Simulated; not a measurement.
# C2H6BeFSi: results and run times by method

C2H6BeFSi has 11 atoms, and is taken here as neutral and with spin multiplicity 2. A run at the r²SCAN-D4/def2-SVP level (99 basis functions) took 3.6 s, on 2 threads of an Arm Neoverse V1. Every run below took under ten seconds.

Neighbour distances include: Si–F 1.62 Å, Si–C 1.90 Å, Be–Si 2.25 Å, C–C 1.52 Å. Single points, run with an electronic-structure code. Settings: unrestricted. Each run used 2 threads of an Arm Neoverse V1.

| Method | Basis | Energy (hartree) | Wall time | Notes |
| --- | --- | --- | --- | --- |
| r²SCAN-D4 | def2-SVP (99 functions) | −483.50263 | 3.6 s | no search from other starts |
| HF | STO-3G (35 functions) | −476.32619 | 0.20 s |  |

No cost ratio is given, since the runs differ in settings.

The r²SCAN-D4/def2-SVP run was launched with `dft run input.yaml --threads 2 --pin off --max-ram 4350MiB --events-out events.jsonl --progress --plain --runs-dir runs`.

Times are wall-clock times, each measured once on a shared host, where other jobs can slow it. The times of the program are those of a development build of December 2026. Unless noted, its times include a search for a lower state from other starts. The results hold for the settings shown, and need not be converged.
